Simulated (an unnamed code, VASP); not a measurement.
How long does HSE06 take for Sn?

The system is a crystal of composition Sn. A run at the HSE06 level (8 atoms, 6×6×2 k mesh) needed 2.2 min in the unnamed code, on one NVIDIA H100 GPU and 2 threads of an AMD EPYC 7R13 (Zen 3).

Cell: 8 atoms, space group P6_3/mmc, edges of 4.644, 4.644 and 15.170 Å, angles of 90°, 90° and 120°, 35.42 Å³ per atom. Single points with forces, stress and bands on a path, computed with the unnamed code. Settings: a 6×6×2 k mesh; no spin polarisation.

Method  Basis        Gap (eV)  Pressure (GPa)  Largest force (eV/Å)  Wall time  Hardware
PBE     PAW, 420 eV  none      1.5             0.030                 8.2 s      2 threads, Arm Neoverse V2
r²SCAN  PAW, 500 eV  none      0.0             0.003                 14 s       2 threads, AMD EPYC 7R13 (Zen 3)
HSE06   PAW, 420 eV  none      −0.2            0.018                 2.2 min    1 × NVIDIA H100 + 2 threads, AMD EPYC 7R13 (Zen 3)

No ratio to PBE is drawn for r²SCAN or HSE06, since the runs differ in hardware or settings.

Starting cell: 2 atoms, space group P6_3/mmc, edges of 3.330, 3.330 and 5.438 Å, angles of 90°, 90° and 120°, 26.11 Å³ per atom. Relaxations of cell and atoms, computed with VASP 6.6.1. Settings: no spin polarisation.

Method  Basis               k mesh   Relaxed volume (Å³/atom)  Gap (eV)
LDA     PAW (Sn_d), 500 eV  16×16×9  25.50                     none
r²SCAN  PAW (Sn_d), 550 eV  8×8×4    26.85                     none

Starting cell: 4 atoms, space group P6_3/mmc, edges of 4.635, 4.635 and 7.614 Å, angles of 90°, 90° and 120°, 35.41 Å³ per atom. Relaxation of cell and atoms, run with the unnamed code. Settings: plane waves to 420 eV with PAW; a 6×6×2 k mesh; no spin polarisation. HSE06 took 4.1 min on 2 threads of an Arm Neoverse V1. Result: relaxed volume 35.33 Å³/atom, gap 0.08 eV.

The HSE06 (relaxation) run was launched with:
    dft run input.yaml --threads 2 --pin off --max-ram 2211MiB --backend cpu --events-out ev --progress --plain --runs-dir out

Each time is the wall time of a single run on a host shared with other jobs, which makes it rough. Other jobs may have used the GPU too. The times of the unnamed code are those of a development build of December 2026. Gaps are read on the k mesh, which can miss the band edges. The results hold for the settings shown, and need not be converged.
